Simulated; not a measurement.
# The cost of calculations on C4H12B2Si

C4H12B2Si (SMILES C=CBCBC[SiH3]) has 19 atoms, and is taken here as neutral and with spin multiplicity 1. A run at the CCSD(T)/def2-SVP level (162 basis functions) needed 12 s, on 4 threads of an AMD EPYC 9R45 (Zen 5). Every run below took under a minute.

Neighbour distances include: Si–C 1.90 Å, C–C 1.35 Å, B–C 1.55 to 1.57 Å, Si–H 1.49 Å. Single points, run with an electronic-structure code. Each run used 4 threads of an AMD EPYC 9R45 (Zen 5).

| Method | Basis | Energy (hartree) | Correlation energy (hartree) | Wall time | Notes |
| --- | --- | --- | --- | --- | --- |
| MP2 | def2-TZVPP (396 functions) | −497.82669 | −0.99614 | 4.8 s | 11 frozen orbitals |
| CCSD(T) | def2-SVP (162 functions) | −497.44500 | −0.94034 | 12 s | 11 frozen orbitals |

No ratio is drawn from the two times, since the runs differ in settings.

Another geometry was used too. Neighbour distances include: Si–C 1.91 Å, C–C 1.33 Å, B–C 1.55 to 1.58 Å, Si–H 1.46 to 1.47 Å. Single point, computed with an electronic-structure code. Settings: def2-SVP (162 functions); no search from other starts. r²SCAN-D4 took 0.84 s on 4 threads of an AMD EPYC 9R45 (Zen 5). Result: energy −498.39780 hartree.

The CCSD(T)/def2-SVP run was launched with `dft run input.yaml --threads 4 --pin off --max-ram 7830MiB --events-out events.jsonl --progress --plain --runs-dir runs`.

Each time is the wall time of a single run on a shared host, where other jobs can slow it. The program was a development build of December 2026, and later builds may differ in speed. Unless noted, its times include a search for a lower state from other starts. The results hold for the settings shown, and need not be converged.
